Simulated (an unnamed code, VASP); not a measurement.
# HfSnO4: results and run times by method

The system is a crystal of composition HfSnO4. A run at the HSE06 level (6 atoms, 4×4×4 k mesh) finished in 59 s in the unnamed code, on one NVIDIA H100 GPU and 2 threads of an AMD EPYC 7R13 (Zen 3).

Cell: 6 atoms, space group Cmmm, edges of 4.812, 4.812 and 3.201 Å, angles of 90°, 90° and 89.6°, 12.35 Å³ per atom. Single points with forces, stress and bands on a path, run with the unnamed code. Settings: no spin polarisation.
- PBE (plane waves to 420 eV with PAW; 6×6×8 mesh): 6.3 s on 2 threads of an AMD EPYC 7R13 (Zen 3); gap 2.42 eV, pressure 6.3 GPa, largest force 0.190 eV/Å
- r²SCAN (plane waves to 500 eV with PAW; 6×6×8 mesh): 10 s on 2 threads of an AMD EPYC 7R13 (Zen 3); gap 3.05 eV, pressure 0.0 GPa, largest force 0.004 eV/Å
- HSE06 (plane waves to 420 eV with PAW; 4×4×4 mesh): 59 s on one NVIDIA H100 GPU and 2 threads of an AMD EPYC 7R13 (Zen 3); gap 4.11 eV, pressure −0.5 GPa, largest force 0.159 eV/Å
- PBE0 (plane waves to 420 eV with PAW; 4×4×4 mesh; also fields on a grid): 42 s on one NVIDIA H100 GPU and 2 threads of an AMD EPYC 7R13 (Zen 3); gap 4.86 eV, pressure −0.6 GPa, largest force 0.164 eV/Å

No ratio to PBE is drawn for r²SCAN, HSE06 or PBE0, since the runs differ in hardware or settings.

Starting cell: 6 atoms, space group Cmmm, edges of 4.868, 4.868 and 3.228 Å, angles of 90°, 90° and 90.4°, 12.75 Å³ per atom. Relaxations of cell and atoms, computed with VASP 6.6.1. Settings: a 6×6×8 k mesh; no spin polarisation.
- PBE (plane waves to 600 eV with PAW (Hf_pv, O, Sn_d)): relaxed volume 12.67 Å³/atom, gap 2.16 eV
- r²SCAN (plane waves to 660 eV with PAW (Hf_pv, O, Sn_d)): relaxed volume 12.28 Å³/atom, gap 3.07 eV

r²SCAN includes a first relaxation with PBE.

Each step of the r²SCAN (VASP) run was launched with `mpirun -np 1 vasp_std > vasp.out`.

Each time is the wall time of a single run on a host shared with other jobs, which makes it rough. Other jobs may have used the GPU too. The unnamed code was a development build of December 2026, and later builds may differ in speed. Gaps are read on the k mesh, which can miss the band edges. The results hold for the settings shown, and need not be converged.
